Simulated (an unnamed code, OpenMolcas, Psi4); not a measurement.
# The cost of calculations on GaHOCl

GaHOCl has 4 atoms, and is taken here as neutral and with spin multiplicity 4, which need not be its ground state. A run at the CCSDT(Q)/cc-pVDZ level (64 basis functions) took 94 s in the unnamed code, on 1 thread of an Intel Xeon Platinum 8581C (Emerald Rapids).

Neighbour distances: Ga–Cl 2.49 Å, Ga–O 2.04 Å, Ga–H 1.65 Å. Single points, run with the unnamed code. Settings: cc-pVDZ (64 functions); unrestricted. Hardware for each run: 1 thread of an Intel Xeon Platinum 8581C (Emerald Rapids).

| Method | Energy (hartree) | Correlation energy (hartree) | Dipole (D) | Wall time | Notes |
| --- | --- | --- | --- | --- | --- |
| BLYP | −2460.77645 | – | – | 4.2 s |  |
| PBE | −2460.15535 | – | – | 4.5 s |  |
| r²SCAN | −2460.63500 | – | 1.71 | 8.0 s | also forces |
| HF | −2458.06250 | – | – | 4.9 s |  |
| B3LYP | −2460.77511 | – | – | 2.9 s |  |
| ωB97M-V | −2460.55133 | – | 1.97 | 13 s | also forces |
| ωB97X-V | −2460.42157 | – | – | 11 s |  |
| B2PLYP | −2460.07694 | – | – | 3.8 s | 20 frozen orbitals |
| RPA@PBE | −2458.59032 | −0.60580 | – | 7.0 s | 20 frozen orbitals |
| CCSD | −2458.41573 | −0.35323 | – | 14 s | 20 frozen orbitals |
| CCSD(T) | −2458.42579 | −0.36329 | – | 21 s | 20 frozen orbitals; also forces |
| CCSDT(Q) | −2458.42950 | −0.36699 | – | 94 s | 20 frozen orbitals |

No ratio to PBE is drawn for the higher levels, because of different settings or searches for a lower state. CCSDT(Q) lies 3.71 millihartree below CCSD(T). The T1 diagnostic reaches 0.046, so coupled cluster is less dependable here than usual.

Another geometry was used too. Neighbour distances: Ga–Cl 2.13 Å, Ga–O 1.80 Å, Ga–H 1.54 Å. Single points, run with Psi4 1.11. Settings: def2-SVPD (96 functions); unrestricted.

| Method | Energy (hartree) | Correlation energy (hartree) | Dipole (D) | Notes |
| --- | --- | --- | --- | --- |
| revPBE | −2459.98426 | – | 0.32 |  |
| M06-L | −2460.15522 | – | 0.85 |  |
| HF | −2457.53469 | – | 3.05 | also forces |
| ωB97M-V | −2460.05968 | – | 2.16 |  |
| DSD-PBEP86 | −2458.92143 | – | – | 15 frozen orbitals; density fitting for correlation |
| MP2 | −2458.02985 | −0.49516 | – | 15 frozen orbitals |
| MP3 | −2458.03912 | −0.50443 | – | 15 frozen orbitals |

The geometry is the same as just above. Single points, run with OpenMolcas 26.06. Settings: def2-SVPD (96 functions); unrestricted. Hardware for each run: 1 thread of an Arm Neoverse V1.

| Method | Energy (hartree) | Dipole (D) |
| --- | --- | --- |
| PBE | −2459.67277 | 0.22 |
| r²SCAN | −2460.15799 | 0.88 |
| HF | −2457.58426 | 4.26 |
| PBE0 | −2459.73442 | 1.50 |

The CCSDT(Q)/cc-pVDZ run was launched with `dft run in.yaml --threads 1 --pin off --events-out ev --progress --plain --max-ram 2393MiB`.

Each time is the wall time of a single run on a shared host, where other jobs can slow it. The times of the unnamed code are those of a development build of December 2026. Unless noted, its times include a search for a lower state from other starts. The results hold for the settings shown, and need not be converged.
